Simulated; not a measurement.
# What HF and B3LYP cost for CH5BO2S

CH5BO2S has 10 atoms, and is taken here with a charge of +1 and with spin multiplicity 2. A run at the B3LYP/6-31G* level (89 basis functions) took 18 s, on 1 thread of an Intel Xeon Platinum 8488C (Sapphire Rapids). Every run below took under a minute.

Neighbour distances include: B–S 1.84 Å, C–O 1.41 Å, B–O 1.35 to 1.36 Å, S–H 1.34 Å. Single points, computed with an electronic-structure code. Settings: unrestricted. Each one ran with 1 thread of an Intel Xeon Platinum 8488C (Sapphire Rapids).
- HF (3-21G, 59 functions): 4.2 s; energy −609.32180 hartree
- B3LYP (6-31G*, 89 functions): 18 s; energy −614.35262 hartree

No cost ratio is given, since the runs differ in settings.

The B3LYP/6-31G* run was launched with `dft run molecule.yaml --threads 1 --pin off --max-ram 2610MiB --events-out events.jsonl --progress --plain --runs-dir runs`.

Times are wall-clock times, each measured once on a host shared with other jobs, which makes it rough. The times of the program are those of a development build of December 2026. Unless noted, its times include a search for a lower state from other starts. The results hold for the settings shown, and need not be converged.
